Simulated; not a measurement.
# Si18N24O at 2 levels of theory: results, times and hardware

The system is a supercell of composition Si18N24O with a charge of +1 per cell. A run at the HSE06 level (43 atoms, 1×1×1 shifted k mesh) needed 96 s, on 7 threads of an Arm Neoverse V2. Every run below took under five minutes.

Cell: 43 atoms, edges of 7.625, 7.625 and 8.731 Å, angles of 90°, 90° and 120°, 10.22 Å³ per atom. Single points with forces, populations and analysis of states, run with an electronic-structure code. Settings: a 1×1×1 shifted k mesh; spin-polarised; symmetry off. Hardware for each run: 7 threads of an Arm Neoverse V2.

| Method | Basis | Gap (eV) | Largest force (eV/Å) | Net moment (μB) | Wall time |
| --- | --- | --- | --- | --- | --- |
| r²SCAN | PAW, 500 eV | 0.20 | 0.241 | 1.00 | 30 s |
| HSE06 | PAW, 420 eV | 0.54 | 0.511 | 1.00 | 96 s |

No cost ratio is given, since the runs differ in settings. At one k point in this cell, the results of HSE06 may be off.

The HSE06 run was launched with `dft run in.yaml --threads 7 --pin off --max-ram 13300MiB --runs-dir r --events-out ev --progress --plain`.

Each time is the wall time of a single run on a host shared with other jobs, which makes it rough. The program was a development build of December 2026, and later builds may differ in speed. With spin, its times can include a search for a lower state. Gaps lie between the cell's highest filled and lowest empty level on the k mesh. The 1×1×1 mesh is coarse, and a denser one would cost more. The results hold for the settings shown, and need not be converged.
